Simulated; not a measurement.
# How long does r²SCAN take for CH8Al2Si?

CH8Al2Si has 12 atoms, and is taken here as neutral and with spin multiplicity 1. A run at the r²SCAN-D4/def2-SVP level (108 basis functions) took 1.1 s, on 2 threads of an Intel Xeon 6975P-C (Granite Rapids). Every run below took under ten seconds.

Neighbour distances include: Al–Al 2.61 Å, Si–C 1.78 Å, Al–C 1.94 Å, Si–H 1.46 to 1.47 Å. Single points, run with an electronic-structure code. Hardware for each run: 2 threads of an Intel Xeon 6975P-C (Granite Rapids).

| Method | Basis | Energy (hartree) | HOMO–LUMO gap (eV) | Wall time | Notes |
| --- | --- | --- | --- | --- | --- |
| r²SCAN-D4 | def2-SVP (108 functions) | −816.81038 | 3.58 | 1.1 s | no search from other starts |
| HF | STO-3G (40 functions) | −805.53513 | – | 0.14 s |  |

No ratio is drawn from the two times, since the runs differ in settings.

The r²SCAN-D4/def2-SVP run was launched with `dft run input.yaml --threads 2 --pin off --max-ram 4350MiB --events-out events.jsonl --progress --plain --runs-dir runs`.

Times are wall-clock times, each measured once on a shared host, where other jobs can slow it. The program was a development build of December 2026, and later builds may differ in speed. Unless noted, its times include a search for a lower state from other starts. The results hold for the settings shown, and need not be converged.
